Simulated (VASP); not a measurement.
# How long does PBE0 take for CdZn3Si4P8?

The system is a periodic cell of composition CdZn3Si4P8. A run at the PBE0 level (16 atoms, 2×2×2 shifted k mesh) took 8.0 min in VASP, with 4 MPI ranks on an Intel Xeon Platinum 8375C (Ice Lake).

Cell: 16 atoms, space group P1, edges of 5.425, 5.425 and 10.459 Å, angles of 90°, 19.24 Å³ per atom. Single points with forces and stress, computed with VASP 6.6.1. Settings: a 2×2×2 shifted k mesh; no spin polarisation.
- PBEsol (plane waves to 500 eV with PAW (Cd, P, Si, Zn)): 97 s with 1 MPI rank on an Intel Xeon; gap 2.17 eV, pressure 1.6 GPa, largest force 3.342 eV/Å
- PBE0 (plane waves to 400 eV with PAW (Cd, P, Si, Zn); PRECFOCK = Fast): 8.0 min with 4 MPI ranks on an Intel Xeon Platinum 8375C (Ice Lake); gap 3.75 eV, pressure 2.4 GPa, largest force 3.679 eV/Å

No cost ratio is given, since the runs differ in hardware and settings. The forces show that the atoms are well away from equilibrium. The time of PBE0 includes a first step with PBE, which took 18 s.

Each step of the PBE0 run was launched with `mpirun -np 4 vasp_std > vasp.out`.

Each time is the wall time of a single run on a host shared with other jobs, which makes it rough. Gaps are read on the k mesh, which can miss the band edges. Results belong to these settings; their convergence is not shown here.
